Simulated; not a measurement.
# AlSi2H5O: results and run times by method

AlSi2H5O (SMILES [SiH3][O+]1[AlH][SiH]1) has 9 atoms, and is taken here with a charge of +1 and with spin multiplicity 2. A run at the r²SCAN-D4/def2-SVP level (93 basis functions) took 3.6 s, on 2 threads of an Intel Xeon at 2.7 GHz.

Neighbour distances include: Al–Si 2.45 Å, Si–O 1.74 Å, Al–O 1.90 Å, Si–H 1.45 to 1.49 Å. Single points, run with an electronic-structure code. Settings: unrestricted. Each run used 2 threads of an Intel Xeon at 2.7 GHz.

| Method | Basis | Energy (hartree) | Wall time | Notes |
| --- | --- | --- | --- | --- |
| r²SCAN-D4 | def2-SVP (93 functions) | −898.92271 | 3.6 s | no search from other starts |
| HF | STO-3G (37 functions) | −886.82626 | 0.48 s |  |

No cost ratio is given, since the runs differ in settings.

The r²SCAN-D4/def2-SVP run was launched with `dft run input.yaml --threads 2 --pin off --max-ram 4350MiB --events-out events.jsonl --progress --plain --runs-dir runs`.

Times are wall-clock times, each measured once on a host shared with other jobs, which makes it rough. The times of the program are those of a development build of December 2026. Unless noted, its times include a search for a lower state from other starts. Results belong to these settings; their convergence is not shown here.
